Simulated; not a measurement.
# The cost of calculations on In2H2Cl2F2

In2H2Cl2F2 has 8 atoms, and is taken here as neutral and with spin multiplicity 1. A run at the r²SCAN-D4/def2-SVP level (126 basis functions) needed 3.6 s, on 2 threads of an Arm Neoverse V1. Every run below took under ten seconds.

Neighbour distances include: In–In 3.07 Å, In–Cl 2.26 to 2.77 Å, In–F 2.03 to 2.04 Å, In–H 1.68 Å. Single points, run with an electronic-structure code. Each one ran with 2 threads of an Arm Neoverse V1.
- r²SCAN-D4 (def2-SVP, 126 functions; no search from other starts; core potential): 3.6 s; energy −1501.24000 hartree, HOMO–LUMO gap 3.45 eV
- HF (STO-3G, 84 functions): 1.8 s; energy −12472.21039 hartree

No ratio is drawn from the two times, since the runs differ in settings.

The r²SCAN-D4/def2-SVP run was launched with `dft run input.yaml --threads 2 --pin off --max-ram 6090MiB --events-out events.jsonl --progress --plain --runs-dir runs`.

Each time is the wall time of a single run on a host shared with other jobs, which makes it rough. The program was a development build of December 2026, and later builds may differ in speed. Unless noted, its times include a search for a lower state from other starts. The results hold for the settings shown, and need not be converged.
